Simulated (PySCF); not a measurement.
# ThHO2 at 2 levels of theory: results, times and hardware

ThHO2 has 4 atoms, and is taken here with a charge of +1 and with spin multiplicity 1. A run at the ωB97X level (120 basis functions) finished in 7.6 s in PySCF, on 2 threads of an Arm Neoverse V1, building on an earlier run.

Neighbour distances: Th–O 1.82 to 2.05 Å, O–H 0.97 Å. Single points with forces, run with PySCF 2.14.0. Settings: Th Stuttgart RSC 1997 with ECP60, O def2-SVP, H def2-SVP (120 functions); density fitting; started from an earlier run. Each run used 2 threads of an Arm Neoverse V1.
- M06-L: 8.7 s; energy −558.53766 hartree, HOMO–LUMO gap 4.79 eV
- ωB97X: 7.6 s; energy −558.42078 hartree, HOMO–LUMO gap 10.41 eV

No cost ratio is given, because of a start from an earlier run.

The ωB97X run was launched with `OMP_NUM_THREADS=2 python run.py`.

Each time is the wall time of a single run on a shared host, where other jobs can slow it. The results hold for the settings shown, and need not be converged.
